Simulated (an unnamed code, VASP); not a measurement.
# The cost of calculations on BiSBr

The system is a crystal of composition BiSBr. A relaxation of cell and atoms at the r²SCAN+rVV10 level (12 atoms, 4×6×2 k mesh) needed 2.5 min in the unnamed code, on 4 threads of an Arm Neoverse V1.

Starting cell: 12 atoms, space group Pnma, edges of 8.110, 4.024 and 9.876 Å, angles of 90°, 26.86 Å³ per atom. Relaxation of cell and atoms, computed with the unnamed code. Settings: plane waves to 500 eV with PAW; a 4×6×2 k mesh; no spin polarisation. r²SCAN+rVV10 took 2.5 min on 4 threads of an Arm Neoverse V1. Result: relaxed volume 27.37 Å³/atom, gap 2.35 eV.

Another cell: 12 atoms, space group Pnma, edges of 8.020, 4.010 and 9.700 Å, angles of 90°, 26.00 Å³ per atom. Single point with forces and stress, run with VASP 6.6.1. Settings: plane waves to 500 eV with PAW (Bi_d, Br, S); a 4×6×4 k mesh; no spin polarisation; LDA. Result: gap 1.07 eV, pressure 1.0 GPa, largest force 1.521 eV/Å.

The forces show that the atoms are well away from equilibrium.

The r²SCAN+rVV10 run was launched with `dft run input.yaml --threads 4 --pin off --max-ram 4608MiB --backend cpu --events-out ev --progress --plain --runs-dir out`.

Each time is the wall time of a single run on a shared host, where other jobs can slow it. The unnamed code was a development build of December 2026, and later builds may differ in speed. Gaps are read on the k mesh, which can miss the band edges. Results belong to these settings; their convergence is not shown here.
